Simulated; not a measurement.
# Ge3SiO8 at 2 levels of theory: results, times and hardware

The system is a periodic cell of composition Ge3SiO8. A run at the HSE06 level (72 atoms, 1×1×1 k mesh) finished in 3.6 min, on 7 threads of an Arm Neoverse V2.

Cell: 72 atoms, space group P1, edges of 8.744, 8.739 and 8.499 Å, angles of 90°, 9.02 Å³ per atom. Single point with forces, populations and analysis of states, computed with an electronic-structure code. Settings: plane waves to 420 eV with PAW; a 1×1×1 k mesh; no spin polarisation. HSE06 took 3.6 min on 7 threads of an Arm Neoverse V2. Result: gap 4.25 eV, largest force 0.214 eV/Å.

Starting cell: 72 atoms, space group P1, edges of 8.739, 8.739 and 8.498 Å, angles of 90°, 9.01 Å³ per atom. Relaxation of the atoms and part of the cell, run with an electronic-structure code. Further output: populations. Settings: plane waves to 420 eV with PAW; a 1×1×1 shifted k mesh; no spin polarisation; symmetry off. PBEsol took 77 s on 7 threads of an Arm Neoverse V2. Result: relaxed volume 9.02 Å³/atom, gap 3.41 eV.

Times are wall-clock times, each measured once on a shared host, where other jobs can slow it. The program was a development build of December 2026, and later builds may differ in speed. Gaps are read on the k mesh, which can miss the band edges. The 1×1×1 mesh is coarse, and a denser one would cost more. Results belong to these settings; their convergence is not shown here.
